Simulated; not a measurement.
# What PBE and CCSD(T) cost for BNH6S

BNH6S has 9 atoms, and is taken here as neutral and with spin multiplicity 1. A run at the CCSD(T)/def2-TZVPP level (188 basis functions) needed 37 s, on 2 threads of an Arm Neoverse V1.

Neighbour distances: B–N 1.38 Å, S–H 1.34 Å, N–H 1.01 Å, B–H 1.20 Å. No bond of normal length joins BNH4 and H2S, which come within 2.54 Å. Single points, run with an electronic-structure code. Each run used 2 threads of an Arm Neoverse V1.

| Method | Basis | Energy (hartree) | Correlation energy (hartree) | HOMO–LUMO gap (eV) | Wall time | Notes |
| --- | --- | --- | --- | --- | --- | --- |
| BLYP-D4 | def2-TZVPP (188 functions) | −481.44537 | – | – | 1.9 s |  |
| PBE-D4 | def2-TZVPP (188 functions) | −481.18769 | – | – | 1.6 s |  |
| B97M-V | def2-TZVPP (188 functions) | −481.37615 | – | – | 8.0 s |  |
| r²SCAN-D4 | def2-TZVPP (188 functions) | −481.39668 | – | – | 3.6 s |  |
| B3LYP-D4 | def2-TZVPP (188 functions) | −481.51935 | – | – | 2.4 s |  |
| PBE0-D4 | def2-TZVPP (188 functions) | −481.23464 | – | 8.02 | 2.4 s |  |
| ωB97M-V | def2-TZVPP (188 functions) | −481.40381 | – | – | 7.5 s |  |
| PBE-QIDH | def2-TZVPP (188 functions) | −481.13553 | – | – | 4.0 s | 7 frozen orbitals |
| MP2 | def2-QZVPP (364 functions) | −480.81409 | −0.56073 | – | 14 s | 7 frozen orbitals |
| RPA@PBE | def2-TZVPP (188 functions) | −481.11703 | −0.91183 | – | 3.8 s | 7 frozen orbitals |
| CCSD(T) | def2-TZVPP (188 functions) | −480.82710 | −0.58947 | – | 37 s | 7 frozen orbitals |

On like hardware and at like settings, PBE-QIDH/def2-TZVPP took about 2.5 times as long as PBE-D4/def2-TZVPP, RPA@PBE/def2-TZVPP about 2.4 times and CCSD(T)/def2-TZVPP about 23 times. No ratio to PBE-D4/def2-TZVPP is drawn for MP2/def2-QZVPP, since the runs differ in settings.

The CCSD(T)/def2-TZVPP run was launched with `dft run in.yaml --threads 2 --pin off --events-out ev --progress --plain --max-ram 4352MiB`.

Each time is the wall time of a single run on a shared host, where other jobs can slow it. The program was a development build of December 2026, and later builds may differ in speed. Unless noted, its times include a search for a lower state from other starts. The results hold for the settings shown, and need not be converged.
